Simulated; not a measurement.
# CH3AlFGe at 3 levels of theory: results, times and hardware

CH3AlFGe (SMILES [F][AlH][CH]=[GeH]) has 7 atoms, and is taken here as neutral and with spin multiplicity 2. A run at the PBE0/def2-TZVPD level (201 basis functions) took 32 s, on 2 threads of an AMD EPYC 7R43 (Zen 3). Every run below took under a minute.

Neighbour distances include: Ge–C 1.89 Å, Al–F 1.65 Å, Al–C 1.95 Å, Ge–H 1.62 Å. Single points, run with an electronic-structure code. Settings: unrestricted. Hardware for each run: 2 threads of an Intel Xeon Platinum 8375C (Ice Lake).
- r²SCAN-D4 (def2-SVP, 93 functions; no search from other starts): 3.9 s; energy −2458.62586 hartree
- HF (STO-3G, 40 functions): 0.58 s; energy −2427.90316 hartree

No ratio is drawn from the two times, since the runs differ in settings. ⟨S²⟩ of the unrestricted determinant reaches 1.05, against 0.75 for a pure spin state.

Another geometry was used too. Neighbour distances include: Ge–C 1.88 Å, Al–F 1.72 Å, Al–C 1.87 Å, Ge–H 1.63 Å. Single point, computed with an electronic-structure code. Settings: def2-TZVPD (201 functions); unrestricted. PBE0 took 32 s on 2 threads of an AMD EPYC 7R43 (Zen 3). Result: energy −2458.69821 hartree.

The PBE0/def2-TZVPD run was launched with `dft run input.yaml --threads 2 --pin off --max-ram 4350MiB --events-out events.jsonl --progress --plain --runs-dir runs`.

Times are wall-clock times, each measured once on a shared host, where other jobs can slow it. The times of the program are those of a development build of December 2026. Unless noted, its times include a search for a lower state from other starts. The results hold for the settings shown, and need not be converged.
